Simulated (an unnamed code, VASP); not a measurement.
# CoSi16: results and run times by method

The system is a supercell of composition CoSi16. A relaxation of the atoms at the r²SCAN level (17 atoms, 2×2×2 k mesh) needed 85 s in the unnamed code, on 8 threads of an Intel Xeon 6975P-C (Granite Rapids).

Starting cell: 17 atoms, edges of 7.699 Å, angles of 60°, 18.98 Å³ per atom. Relaxation of the atoms, run with the unnamed code. Further output: populations and fields on a grid. Settings: plane waves to 500 eV with PAW; a 2×2×2 k mesh; spin-polarised. r²SCAN took 85 s on 8 threads of an Intel Xeon 6975P-C (Granite Rapids). Result: no gap, net moment 1.25 μB.

Another structure of this composition, at the start: 17 atoms, edges of 7.679 Å, angles of 60°, 18.84 Å³ per atom. Relaxation of the atoms, computed with VASP 6.6.1. Further output: populations. Settings: plane waves to 520 eV with PAW (Co, Si); a 2×2×2 k mesh; spin-polarised; PBE. Result: no gap, net moment 0.50 μB.

The r²SCAN run was launched with `dft run input.yaml --threads 8 --pin off --max-ram 20480MiB --backend cpu --events-out ev --progress --plain --runs-dir out`.

Times are wall-clock times, each measured once on a host shared with other jobs, which makes it rough. The times of the unnamed code are those of a development build of December 2026. With spin, its times can include a search for a lower state. The 2×2×2 mesh is coarse, and a denser one would cost more. Some runs may not have reached the lowest state. Results belong to these settings; their convergence is not shown here.
